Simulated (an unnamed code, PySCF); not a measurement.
# How long does CCSD(T) take for C5H11N?

C5H11N (SMILES C=CC(C)CN) has 17 atoms, and is taken here as neutral and with spin multiplicity 1. A run at the CCSD(T)/def2-SVP level (139 basis functions) finished in 72 s in the unnamed code, on 2 threads of an Intel Xeon at 2.5 GHz (Skylake/Cascade Lake).

Neighbour distances: C–N 1.45 Å, C–C 1.34 to 1.55 Å, N–H 1.02 Å, C–H 1.09 to 1.11 Å. Single points, computed with the unnamed code. Each one ran with 2 threads of an Intel Xeon at 2.5 GHz (Skylake/Cascade Lake).

| Method | Basis | Energy (hartree) | Correlation energy (hartree) | Wall time | Notes |
| --- | --- | --- | --- | --- | --- |
| MP2 | def2-TZVPP (340 functions) | −251.33143 | −1.07008 | 39 s | 6 frozen orbitals |
| CCSD(T) | def2-SVP (139 functions) | −250.96116 | −0.97744 | 72 s | 6 frozen orbitals |

No ratio is drawn from the two times, since the runs differ in settings.

Another geometry was used too. Neighbour distances: C–N 1.45 Å, C–C 1.32 to 1.54 Å, N–H 1.01 to 1.02 Å, C–H 1.08 to 1.10 Å. NMR calculation, computed with PySCF 2.14.0 (with in-house routines). Settings: pcSseg-1 (157 functions); density fitting; WP04. Result: mean C shielding 96.0 ppm, mean H shielding 29.48 ppm, HOMO–LUMO gap 6.08 eV.

Another geometry was used too. Neighbour distances: C–N 1.45 Å, C–C 1.32 to 1.55 Å, N–H 1.02 Å, C–H 1.08 to 1.10 Å. Single point, computed with the unnamed code. Settings: def2-SVP (139 functions); no search from other starts. r²SCAN-D4 took 4.5 s on 2 threads of an Intel Xeon at 2.5 GHz (Skylake/Cascade Lake). Result: energy −251.53346 hartree, HOMO–LUMO gap 4.88 eV.

The CCSD(T)/def2-SVP run was launched with `dft run input.yaml --threads 2 --pin off --max-ram 5220MiB --events-out events.jsonl --progress --plain --runs-dir runs`.

Each time is the wall time of a single run on a host shared with other jobs, which makes it rough. The times of the unnamed code are those of a development build of December 2026. Unless noted, its times include a search for a lower state from other starts. Results belong to these settings; their convergence is not shown here.
